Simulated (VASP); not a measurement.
# Timings for Be2ZnSe3: PBE and r²SCAN

The system is a crystal of composition Be2ZnSe3. A run at the r²SCAN level (6 atoms, 6×6×14 k mesh) needed 10 min in VASP, with 1 MPI rank on an AMD EPYC (Zen 5).

Cell: 6 atoms, space group P6/mmm, edges of 6.953, 6.953 and 2.826 Å, angles of 90°, 90° and 120°, 19.72 Å³ per atom. Single points with forces, stress and fields on a grid, run with VASP 6.6.1. Settings: a 6×6×14 k mesh; no spin polarisation.

| Method | Basis | Gap (eV) | Pressure (GPa) | Wall time | Hardware |
| --- | --- | --- | --- | --- | --- |
| PBE | PAW (Be, Se, Zn), 520 eV | none | 0.1 | 2.8 min | 1 MPI rank, Intel Xeon 6975P-C (Granite Rapids) |
| r²SCAN | PAW (Be, Se, Zn), 660 eV | none | −0.6 | 10 min | 1 MPI rank, AMD EPYC (Zen 5) |

No ratio is drawn from the two times, since the runs differ in hardware and settings. The time of r²SCAN includes a first step with PBE, which took 2.2 min.

Each step of the r²SCAN run was launched with `mpirun -np 1 vasp_std > vasp.out`.

Each time is the wall time of a single run on a host shared with other jobs, which makes it rough. The results hold for the settings shown, and need not be converged.
